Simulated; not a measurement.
# LiFeOF at 2 levels of theory: results, times and hardware

The system is a periodic cell of composition LiFeOF. A run at the r²SCAN level (8 atoms, 6×6×6 k mesh) took 8.4 min, on 2 threads of an Arm Neoverse N1. Every run below took under ten minutes.

Cell: 8 atoms, edges of 4.164, 4.516 and 4.295 Å, angles of 90°, 91.2° and 90°, 10.09 Å³ per atom. Single points with forces, stress, Bader charges, populations and fields on a grid, run with an electronic-structure code. Settings: plane waves to 500 eV with PAW; a 6×6×6 k mesh; spin-polarised. Each run used 2 threads of an Arm Neoverse N1.

| Method | Gap (eV) | Pressure (GPa) | Largest force (eV/Å) | Wall time |
| --- | --- | --- | --- | --- |
| PBE | none | −4.3 | 0.032 | 3.3 min |
| r²SCAN | 0.45 | −6.4 | – | 8.4 min |

No cost ratio is given, since the runs differ in settings. r²SCAN gives a gap of 0.45 eV where PBE gives none.

The r²SCAN run was launched with `dft run input.yaml --threads 2 --pin off --max-ram 4096MiB --backend cpu --events-out ev --progress --plain --runs-dir out`.

Times are wall-clock times, each measured once on a host shared with other jobs, which makes it rough. The times of the program are those of a development build of December 2026. With spin, its times can include a search for a lower state. Gaps are read on the k mesh, which can miss the band edges. Results belong to these settings; their convergence is not shown here.
